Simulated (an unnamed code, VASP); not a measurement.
YHf3 at 2 levels of theory: results, times and hardware

The system is a crystal of composition YHf3. A relaxation of cell and atoms at the r²SCAN level (4 atoms, 10×10×10 k mesh) took 2.0 min in the unnamed code, on 1 thread of an Arm Neoverse V2.

Starting cell: 4 atoms, space group Pm-3m, edges of 4.596 Å, angles of 90°, 24.26 Å³ per atom. Relaxation of cell and atoms, computed with the unnamed code. Settings: plane waves to 500 eV with PAW; a 10×10×10 k mesh; no spin polarisation. r²SCAN took 2.0 min on 1 thread of an Arm Neoverse V2. Result: relaxed volume 24.30 Å³/atom, no gap.

Starting cell: 8 atoms, space group P1, edges of 4.691, 4.753 and 8.998 Å, angles of 89.6°, 88.7° and 90.6°, 25.07 Å³ per atom. Relaxation of cell and atoms, run with VASP 6.6.1. Settings: plane waves to 500 eV with PAW (Hf_pv, Y_sv); a 6×6×4 k mesh; no spin polarisation; PBE. Result: relaxed volume 24.26 Å³/atom, no gap.

The r²SCAN run was launched with:
    dft run input.yaml --threads 1 --pin off --max-ram 2560MiB --backend cpu --events-out ev --progress --plain --runs-dir out

Each time is the wall time of a single run on a shared host, where other jobs can slow it. The unnamed code was a development build of December 2026, and later builds may differ in speed. The results hold for the settings shown, and need not be converged.
